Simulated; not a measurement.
# Timings for B2As2: LDA, CCSD(T) and more

B2As2 has 4 atoms, and is taken here as neutral and with spin multiplicity 1. A run at the CCSD(T)/def2-TZVPP level (158 basis functions) needed 53 s, on 2 threads of an Intel Xeon Platinum 8259CL (Cascade Lake), building on an earlier run.

Neighbour distances: B–As 1.84 to 2.27 Å, B–B 1.61 Å. Single points, computed with an electronic-structure code. Settings: no search from other starts; started from an earlier run. Hardware for each run: 2 threads of an Intel Xeon Platinum 8259CL (Cascade Lake).

| Method | Basis | Energy (hartree) | Correlation energy (hartree) | HOMO–LUMO gap (eV) | Wall time | Notes |
| --- | --- | --- | --- | --- | --- | --- |
| LDA | def2-TZVP (158 functions) | −4514.24093 | – | – | 7.5 s |  |
| BLYP-D4 | def2-TZVP (158 functions) | −4521.44348 | – | – | 13 s |  |
| B97M-V | def2-TZVP (158 functions) | −4520.54444 | – | 0.39 | 9.0 s |  |
| r²SCAN-D4 | def2-TZVP (158 functions) | −4521.29906 | – | 0.24 | 5.5 s |  |
| HF | 6-31G (72 functions) | −4516.88586 | – | 6.47 | 1.4 s |  |
| B3LYP-D4 | def2-TZVP (158 functions) | −4521.43553 | – | 1.25 | 11 s |  |
| CAM-B3LYP-D4 | def2-TZVP (158 functions) | −4521.53581 | – | 3.71 | 14 s |  |
| HSE06-D4 | def2-TZVP (158 functions) | −4520.73607 | – | 0.87 | 4.8 s |  |
| PBE-QIDH | def2-TZVP (158 functions) | −4520.06945 | – | – | 9.0 s | 20 frozen orbitals |
| MP2 | def2-TZVP (158 functions) | −4518.34223 | −0.70815 | – | 8.0 s | 20 frozen orbitals |
| CCSD(T) | def2-TZVPP (158 functions) | −4518.38313 | −0.74904 | – | 53 s | 20 frozen orbitals |

No ratio to LDA/def2-TZVP is drawn for the higher levels, because of different settings or a start from an earlier run.

The CCSD(T)/def2-TZVPP run was launched with `dft run in.yaml --threads 2 --pin off --events-out ev --progress --plain --max-ram 4352MiB`.

Times are wall-clock times, each measured once on a shared host, where other jobs can slow it. The times of the program are those of a development build of December 2026. Results belong to these settings; their convergence is not shown here.
